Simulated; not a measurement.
# The cost of calculations on CdB9

CdB9 has 10 atoms, and is taken here with a charge of −1 and with spin multiplicity 3, which need not be its ground state. A run at the PBE0-D4/def2-TZVP level (319 basis functions) finished in 41 s, on 6 threads of an AMD EPYC. Every run below took under a minute.

Neighbour distances: Cd–B 2.31 Å, B–B 1.57 to 1.95 Å. Single points, run with an electronic-structure code. Settings: def2-TZVP (319 functions); unrestricted; no search from other starts; core potential. Hardware for each run: 6 threads of an AMD EPYC.

| Method | Energy (hartree) | Wall time | Notes |
| --- | --- | --- | --- |
| PBE-D4 | −390.98854 | 12 s | started from an earlier run |
| B97M-V | −391.43777 | 33 s | started from an earlier run |
| PBE0-D4 | −391.00167 | 41 s |  |

No ratio to PBE-D4 is drawn for B97M-V or PBE0-D4, because of different settings or a start from an earlier run. The highest filled level lies above zero in at least one run, where the extra charge is then held only by the finite basis.

The PBE0-D4 run was launched with `dft run in.yaml --threads 6 --pin off --events-out ev --progress --plain --max-ram 7833MiB`.

Each time is the wall time of a single run on a host shared with other jobs, which makes it rough. The times of the program are those of a development build of December 2026. The results hold for the settings shown, and need not be converged.
